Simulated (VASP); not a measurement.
# How long does r²SCAN take for BaCN2?

The system is a crystal of composition BaCN2. A run at the r²SCAN level (4 atoms, 5×5×5 k mesh) needed 3.5 min in VASP, with 1 MPI rank on an AMD EPYC 7R13 (Zen 3). Every run below took under five minutes.

Cell: 4 atoms, space group R-3m, edges of 5.711 Å, angles of 44.5°, 20.76 Å³ per atom. Single points with forces, stress and fields on a grid, computed with VASP 6.6.1. Settings: no spin polarisation.

| Method | Basis | k mesh | Gap (eV) | Pressure (GPa) | Largest force (eV/Å) | Wall time | Hardware |
| --- | --- | --- | --- | --- | --- | --- | --- |
| LDA | PAW (Ba_sv, C, N), 600 eV | 4×4×4 | 2.53 | −2.8 | 0.127 | 37 s | 1 MPI rank, Intel Xeon Platinum 8259CL (Cascade Lake) |
| PBEsol | PAW (Ba_sv, C, N), 600 eV | 4×4×4 | 2.79 | −0.6 | 0.545 | 44 s | 1 MPI rank, Intel Xeon Platinum 8259CL (Cascade Lake) |
| r²SCAN | PAW (Ba_sv, C, N), 660 eV | 5×5×5 | 3.20 | 0.0 | 0.008 | 3.5 min | 1 MPI rank, AMD EPYC 7R13 (Zen 3) |

No ratio to LDA is drawn for r²SCAN, since the runs differ in hardware and settings. The time of r²SCAN includes a first step with PBE, which took 48 s.

Each step of the r²SCAN run was launched with `mpirun -np 1 vasp_std > vasp.out`.

Each time is the wall time of a single run on a host shared with other jobs, which makes it rough. Gaps are read on the k mesh, which can miss the band edges. Results belong to these settings; their convergence is not shown here.
